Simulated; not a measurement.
# The cost of calculations on Mg2Al5

Mg2Al5 has 7 atoms, and is taken here with a charge of +1 and with spin multiplicity 1. A run at the CCSD(T)/def2-TZVP level (249 basis functions) finished in 96 s, on 4 threads of an Intel Xeon 6975P-C (Granite Rapids), building on an earlier run. Every run below took under five minutes.

Neighbour distances: Al–Al 2.51 to 2.89 Å, Mg–Al 2.75 to 3.19 Å. Single points, computed with an electronic-structure code. Settings: no search from other starts. Each run used 4 threads of an Intel Xeon 6975P-C (Granite Rapids).

| Method | Basis | Energy (hartree) | Correlation energy (hartree) | HOMO–LUMO gap (eV) | Wall time | Notes |
| --- | --- | --- | --- | --- | --- | --- |
| PBE-D4 | def2-TZVP (249 functions) | −1611.25973 | – | 0.66 | 2.5 s | started from an earlier run; also forces |
| r²SCAN-D4 | def2-TZVP (249 functions) | −1611.95336 | – | 0.77 | 4.1 s | started from an earlier run |
| HF | STO-3G (63 functions) | −1588.78960 | – | 5.74 | 0.25 s |  |
| LC-ωPBE | def2-TZVP (249 functions) | −1611.46505 | – | 5.34 | 3.6 s | started from an earlier run |
| PBE0-D4 | def2-TZVP (249 functions) | −1611.38080 | – | 1.87 | 5.5 s | started from an earlier run |
| ωB97X-V | def2-TZVP (249 functions) | −1611.79960 | – | 5.18 | 9.5 s | started from an earlier run |
| RPA@PBE | def2-TZVP (249 functions) | −1609.76099 | −1.27345 | – | 4.6 s | 27 frozen orbitals; started from an earlier run |
| CCSD(T) | def2-TZVP (249 functions) | −1609.42504 | −0.87287 | – | 96 s | 27 frozen orbitals; started from an earlier run |

No ratio to PBE-D4/def2-TZVP is drawn for the higher levels, since the runs differ in settings.

The CCSD(T)/def2-TZVP run was launched with `dft run in.yaml --threads 4 --pin off --events-out ev --progress --plain --max-ram 4787MiB`.

Times are wall-clock times, each measured once on a host shared with other jobs, which makes it rough. The program was a development build of December 2026, and later builds may differ in speed. Results belong to these settings; their convergence is not shown here.
